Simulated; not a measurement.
# Timings for C2H2Si: HF and r²SCAN

C2H2Si (SMILES [C]1=[C-][SiH2]1) has 5 atoms, and is taken here with a charge of −1 and with spin multiplicity 2. A run at the r²SCAN-D4/def2-SVPD level (80 basis functions) finished in 2.6 s, on 1 thread of an Arm Neoverse V2. Every run below took under ten seconds.

Neighbour distances: Si–C 1.83 to 1.95 Å, C–C 1.36 Å, Si–H 1.50 Å. Single points, run with an electronic-structure code. Settings: unrestricted. Each run used 1 thread of an Arm Neoverse V2.
- r²SCAN-D4 (def2-SVPD, 80 functions; no search from other starts): 2.6 s; energy −366.55814 hartree
- HF (STO-3G, 21 functions): 0.14 s; energy −361.17418 hartree

No cost ratio is given, since the runs differ in settings. ⟨S²⟩ of the unrestricted determinant reaches 0.97, against 0.75 for a pure spin state.

The r²SCAN-D4/def2-SVPD run was launched with `dft run input.yaml --threads 1 --pin off --max-ram 2610MiB --events-out events.jsonl --progress --plain --runs-dir runs`.

Each time is the wall time of a single run on a host shared with other jobs, which makes it rough. The times of the program are those of a development build of December 2026. Unless noted, its times include a search for a lower state from other starts. The results hold for the settings shown, and need not be converged.
